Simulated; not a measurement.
# The cost of calculations on TiH2SF4

TiH2SF4 has 8 atoms, and is taken here as neutral and with spin multiplicity 1. A geometry optimisation at the B3LYP/def2-SVP level (115 basis functions) finished in 29 s, on 4 threads of an Intel Xeon Platinum 8175M (Skylake).

Neighbour distances at the start: Ti–F 1.73 to 1.79 Å, S–H 1.35 to 1.38 Å. No bond of normal length joins TiF4 and H2S, which come within 2.12 Å. Geometry optimisation, computed with an electronic-structure code. Settings: def2-SVP (115 functions). B3LYP took 29 s on 4 threads of an Intel Xeon Platinum 8175M (Skylake). Result: energy −1648.01240 hartree, dipole 2.61 D.

Neighbour distances at the start: Ti–F 1.71 to 1.78 Å, S–H 1.34 to 1.37 Å. No bond of normal length joins TiF4 and H2S, which come within 2.13 Å. Geometry optimisation, run with an electronic-structure code. Settings: def2-SVP (115 functions). HF took 53 s on 2 threads of an Intel Xeon Platinum 8259CL (Cascade Lake). Result: energy −1644.55591 hartree, dipole 2.86 D.

The B3LYP run was launched with `dft run input.yaml --threads 4 --pin off --max-ram 5120MiB --backend cpu --events-out ev --progress --plain --runs-dir out`.

Times are wall-clock times, each measured once on a host shared with other jobs, which makes it rough. The times of the program are those of a development build of December 2026. Unless noted, its times include a search for a lower state from other starts. Results belong to these settings; their convergence is not shown here.
